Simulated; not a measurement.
# What HF and r²SCAN cost for CAlFO2

CAlFO2 has 5 atoms, and is taken here as neutral and with spin multiplicity 1. A run at the r²SCAN-D4/def2-SVP level (74 basis functions) took 2.0 s, on 1 thread of an Arm Neoverse V1. Every run below took under ten seconds.

Neighbour distances: Al–F 1.64 Å, Al–O 1.58 Å, Al–C 2.09 Å, C–O 1.12 Å. Single points, computed with an electronic-structure code. Hardware for each run: 1 thread of an Arm Neoverse V1.

| Method | Basis | Energy (hartree) | Wall time | Notes |
| --- | --- | --- | --- | --- |
| r²SCAN-D4 | def2-SVP (74 functions) | −530.40748 | 2.0 s | no search from other starts |
| HF | STO-3G (29 functions) | −522.06467 | 0.16 s |  |

No cost ratio is given, since the runs differ in settings.

The r²SCAN-D4/def2-SVP run was launched with `dft run input.yaml --threads 1 --pin off --max-ram 2610MiB --events-out events.jsonl --progress --plain --runs-dir runs`.

Times are wall-clock times, each measured once on a shared host, where other jobs can slow it. The program was a development build of December 2026, and later builds may differ in speed. Unless noted, its times include a search for a lower state from other starts. Results belong to these settings; their convergence is not shown here.
